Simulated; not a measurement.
# Timings for Cd6Te: PBE and r²SCAN

The system is a crystal of composition Cd6Te. A run at the r²SCAN level (7 atoms, 6×6×4 k mesh) finished in 41 s, on 1 thread of an Intel Xeon Platinum 8175M (Skylake).

Cell: 7 atoms, space group P-31m, edges of 5.328, 5.328 and 7.786 Å, angles of 90°, 90° and 120°, 27.34 Å³ per atom. Single points with forces and stress, computed with an electronic-structure code. Settings: a 6×6×4 k mesh; no spin polarisation. Each one ran with 1 thread of an Intel Xeon Platinum 8175M (Skylake).

| Method | Basis | Gap (eV) | Pressure (GPa) | Largest force (eV/Å) | Wall time |
| --- | --- | --- | --- | --- | --- |
| PBE | PAW, 420 eV | none | 0.0 | 0.005 | 16 s |
| r²SCAN | PAW, 500 eV | none | −1.7 | 0.032 | 41 s |

No ratio is drawn from the two times, since the runs differ in settings.

The r²SCAN run was launched with `dft run input.yaml --threads 1 --pin off --max-ram 2560MiB --backend cpu --events-out ev --progress --plain --runs-dir out`.

Each time is the wall time of a single run on a host shared with other jobs, which makes it rough. The times of the program are those of a development build of December 2026. Results belong to these settings; their convergence is not shown here.
